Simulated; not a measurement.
# The cost of calculations on C2H4N2

C2H4N2 (SMILES N#CCN) has 8 atoms, and is taken here as neutral and with spin multiplicity 1. A geometry optimisation at the MP2/def2-TZVPP level (180 basis functions) needed 46 s, on 2 threads of a virtual AMD Turin (Zen 5). Every run below took under five minutes.

Neighbour distances at the start: C–N 1.17 to 1.46 Å, C–C 1.47 Å, N–H 1.03 Å, C–H 1.11 to 1.12 Å. Geometry optimisations, computed with an electronic-structure code.

| Method | Basis | Energy (hartree) | Dipole (D) | Wall time | Hardware | Notes |
| --- | --- | --- | --- | --- | --- | --- |
| PBE-D4 | def2-SVP (76 functions) | −187.72330 | 4.44 | 15 s | 2 threads, Intel Xeon at 2.5 GHz (Skylake/Cascade Lake) |  |
| r²SCAN-D4 | def2-TZVPP (180 functions) | −188.05966 | 4.61 | 33 s | 4 threads, Arm Neoverse N1 |  |
| HF | 6-31G* (68 functions) | −186.94105 | 4.88 | 18 s | 2 threads, Intel Xeon at 2.5 GHz (Skylake/Cascade Lake) |  |
| B3LYP-D4 | def2-TZVPP (180 functions) | −188.18202 | 4.59 | 26 s | 4 threads, Arm Neoverse N1 |  |
| PBE0-D4 | def2-TZVPP (180 functions) | −187.94939 | 4.61 | 21 s | 2 threads, virtual AMD Turin (Zen 5) |  |
| B2PLYP | def2-TZVPP (180 functions) | −188.02091 | – | 67 s | 4 threads, Intel Xeon Platinum 8375C (Ice Lake) | 4 frozen orbitals |

No ratio to PBE-D4/def2-SVP is drawn for the higher levels, since the runs differ in hardware and settings.

Neighbour distances at the start: C–N 1.15 to 1.45 Å, C–C 1.46 Å, N–H 1.01 Å, C–H 1.09 to 1.10 Å. Geometry optimisation, computed with an electronic-structure code. Settings: def2-TZVPP (180 functions). MP2 (4 frozen orbitals) took 46 s on 2 threads of a virtual AMD Turin (Zen 5). Result: energy −187.74103 hartree, correlation energy −0.72413 hartree.

The MP2/def2-TZVPP run was launched with `dft run input.yaml --threads 2 --pin off --max-ram 5120MiB --backend cpu --events-out ev --progress --plain --runs-dir out`.

Each time is the wall time of a single run on a shared host, where other jobs can slow it. The program was a development build of December 2026, and later builds may differ in speed. Unless noted, its times include a search for a lower state from other starts. Results belong to these settings; their convergence is not shown here.
